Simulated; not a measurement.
# How long does PBE0 take for C4H6F4N2Sn?

C4H6F4N2Sn has 17 atoms, and is taken here as neutral and with spin multiplicity 3, which need not be its ground state. A run at the PBE0-D4/def2-TZVP level (396 basis functions) took 1.7 min, on 4 threads of an AMD EPYC 9R14 (Zen 4).

Neighbour distances include: Sn–F 1.96 Å, Sn–N 2.33 Å, C–N 1.16 Å, C–C 1.45 Å. Single points, run with an electronic-structure code. Settings: def2-TZVP (396 functions); unrestricted; no search from other starts; core potential. Each one ran with 4 threads of an AMD EPYC 9R14 (Zen 4).

| Method | Energy (hartree) | Wall time | Notes |
| --- | --- | --- | --- |
| PBE-D4 | −878.72081 | 13 s | started from an earlier run |
| r²SCAN-D4 | −879.17092 | 21 s | started from an earlier run |
| PBE0-D4 | −878.68672 | 1.7 min |  |

No ratio to PBE-D4 is drawn for r²SCAN-D4 or PBE0-D4, because of different settings or a start from an earlier run.

The PBE0-D4 run was launched with `dft run in.yaml --threads 4 --pin off --events-out ev --progress --plain --max-ram 6963MiB`.

Each time is the wall time of a single run on a shared host, where other jobs can slow it. The program was a development build of December 2026, and later builds may differ in speed. The results hold for the settings shown, and need not be converged.
